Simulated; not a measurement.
The cost of calculations on KSnI3

The system is a crystal of composition KSnI3. A run at the HSE06 level (5 atoms, 2×2×2 k mesh) needed 20 s, on 4 threads of an Arm Neoverse V1.

Cell: 5 atoms, space group Pm-3m, edges of 6.215 Å, angles of 90°, 48.02 Å³ per atom. Single points with forces and stress, run with an electronic-structure code. Settings: no spin polarisation.

Method  Basis        k mesh  Gap (eV)  Pressure (GPa)  Wall time  Hardware                    Notes
PBE     PAW, 420 eV  4×4×4   0.33      0.4             4.1 s      2 threads, Arm Neoverse V2  also bands on a path
r²SCAN  PAW, 500 eV  4×4×4   0.45      0.0             5.0 s      4 threads, Arm Neoverse V1
HSE06   PAW, 420 eV  2×2×2   0.79      1.4             20 s       4 threads, Arm Neoverse V1

No ratio to PBE is drawn for r²SCAN or HSE06, since the runs differ in hardware and settings.

The HSE06 run was launched with:
    dft run input.yaml --threads 4 --pin off --max-ram 4608MiB --backend cpu --events-out ev --progress --plain --runs-dir out

Each time is the wall time of a single run on a shared host, where other jobs can slow it. The times of the program are those of a development build of December 2026. Gaps are read on the k mesh, which can miss the band edges. Results belong to these settings; their convergence is not shown here.
